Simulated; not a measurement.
# Ba3Hf4Ti at 2 levels of theory: results, times and hardware

The system is a crystal of composition Ba3Hf4Ti. A run at the r²SCAN level (8 atoms, 6×6×6 k mesh) took 4.7 min, on 1 thread of an Intel Xeon 6975P-C (Granite Rapids). Every run below took under ten minutes.

Cell: 8 atoms, space group P6mm, edges of 6.277, 6.277 and 6.642 Å, angles of 90°, 90° and 120°, 28.33 Å³ per atom. Single points with forces, stress and populations, run with an electronic-structure code. Settings: a 6×6×6 k mesh; spin-polarised. Each run used 1 thread of an Intel Xeon 6975P-C (Granite Rapids).

| Method | Basis | Gap (eV) | Pressure (GPa) | Largest force (eV/Å) | Net moment (μB) | Wall time | Notes |
| --- | --- | --- | --- | --- | --- | --- | --- |
| PBE | PAW, 420 eV | none | 0.0 | 0.003 | 0.88 | 6.5 min | also bands on a path, DOS and Bader charges |
| r²SCAN | PAW, 500 eV | none | −0.1 | 0.166 | 0.72 | 4.7 min |  |

No ratio is drawn from the two times, since the runs differ in settings.

The r²SCAN run was launched with `dft run input.yaml --threads 1 --pin off --max-ram 2560MiB --backend cpu --events-out ev --progress --plain --runs-dir out`.

Times are wall-clock times, each measured once on a host shared with other jobs, which makes it rough. The program was a development build of December 2026, and later builds may differ in speed. With spin, its times can include a search for a lower state. Some runs may not have reached the lowest state. The results hold for the settings shown, and need not be converged.
